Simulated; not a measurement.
# Timings for C4H7GaO: MP2 and CCSD(T)

C4H7GaO has 13 atoms, and is taken here as neutral and with spin multiplicity 1. A run at the CCSD(T)/def2-SVP level (137 basis functions) took 95 s, on 2 threads of an AMD EPYC (Zen 3). Every run below took under five minutes.

Neighbour distances include: Ga–C 1.96 to 1.99 Å, C–O 1.42 Å, C–C 1.31 to 1.32 Å, Ga–H 1.57 Å. Single points, computed with an electronic-structure code. Hardware for each run: 2 threads of an AMD EPYC (Zen 3).

| Method | Basis | Energy (hartree) | Correlation energy (hartree) | Wall time | Notes |
| --- | --- | --- | --- | --- | --- |
| MP2 | def2-TZVPP (301 functions) | −2154.77693 | −1.11675 | 32 s | 14 frozen orbitals |
| CCSD(T) | def2-SVP (137 functions) | −2154.15029 | −1.00556 | 95 s | 14 frozen orbitals |

No ratio is drawn from the two times, since the runs differ in settings.

The CCSD(T)/def2-SVP run was launched with `dft run input.yaml --threads 2 --pin off --max-ram 5220MiB --events-out events.jsonl --progress --plain --runs-dir runs`.

Each time is the wall time of a single run on a host shared with other jobs, which makes it rough. The times of the program are those of a development build of December 2026. Unless noted, its times include a search for a lower state from other starts. Results belong to these settings; their convergence is not shown here.
